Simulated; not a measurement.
# Timings for MgRh2Tl: PBE and r²SCAN

The system is a crystal of composition MgRh2Tl. A relaxation of cell and atoms at the r²SCAN level (4 atoms, 12×12×12 k mesh) finished in 1.8 min, on 1 thread of an Arm Neoverse V1. Every run below took under five minutes.

Starting cell: 4 atoms, space group Fm-3m, edges of 4.549 Å, angles of 60°, 16.64 Å³ per atom. Relaxations of cell and atoms, computed with an electronic-structure code. Settings: a 12×12×12 k mesh; no spin polarisation.

| Method | Basis | Relaxed volume (Å³/atom) | Gap (eV) | Wall time | Hardware |
| --- | --- | --- | --- | --- | --- |
| PBE | PAW, 420 eV | 16.62 | none | 28 s | 1 thread, Arm Neoverse V2 |
| r²SCAN | PAW, 500 eV | 16.13 | none | 1.8 min | 1 thread, Arm Neoverse V1 |

No ratio is drawn from the two times, since the runs differ in hardware and settings.

The r²SCAN run was launched with `dft run input.yaml --threads 1 --pin off --max-ram 2560MiB --backend cpu --events-out ev --progress --plain --runs-dir out`.

Each time is the wall time of a single run on a host shared with other jobs, which makes it rough. The program was a development build of December 2026, and later builds may differ in speed. Results belong to these settings; their convergence is not shown here.
